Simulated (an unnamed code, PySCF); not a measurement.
# The cost of calculations on C5H4S

C5H4S (SMILES S=C1C=CC=C1) has 10 atoms, and is taken here as neutral and with spin multiplicity 1. A run at the MP2/def2-TZVPP level (253 basis functions) took 11 s in the unnamed code, on 2 threads of an Arm Neoverse V1.

Neighbour distances: C–S 1.63 Å, C–C 1.35 to 1.49 Å, C–H 1.09 Å. Single points, run with the unnamed code. Hardware for each run: 2 threads of an Arm Neoverse V1.

| Method | Basis | Energy (hartree) | Correlation energy (hartree) | Wall time | Notes |
| --- | --- | --- | --- | --- | --- |
| MP2 | def2-TZVPP (253 functions) | −590.16329 | −0.94613 | 11 s | 10 frozen orbitals |
| CCSD(T) | def2-SVP (108 functions) | −589.71925 | −0.85123 | 14 s | 10 frozen orbitals |

No cost ratio is given, since the runs differ in settings.

Another geometry was used too. Neighbour distances: C–S 1.62 Å, C–C 1.34 to 1.48 Å, C–H 1.08 Å. NMR calculation with field gradients and a triplet excitation, run with PySCF 2.14.0 (with in-house routines). Settings: pcSseg-2 (279 functions); density fitting; PBE0. Result: mean C shielding 13.3 ppm, mean H shielding 24.94 ppm, HOMO–LUMO gap 3.22 eV.

Another geometry was used too. Neighbour distances: C–S 1.63 Å, C–C 1.34 to 1.47 Å, C–H 1.07 Å. Single point, computed with the unnamed code. Settings: def2-SVP (108 functions); no search from other starts. r²SCAN-D4 took 2.4 s on 2 threads of an Arm Neoverse V1. Result: energy −590.66078 hartree.

The MP2/def2-TZVPP run was launched with `dft run input.yaml --threads 2 --pin off --max-ram 4350MiB --events-out events.jsonl --progress --plain --runs-dir runs`.

Times are wall-clock times, each measured once on a shared host, where other jobs can slow it. The unnamed code was a development build of December 2026, and later builds may differ in speed. Unless noted, its times include a search for a lower state from other starts. Results belong to these settings; their convergence is not shown here.
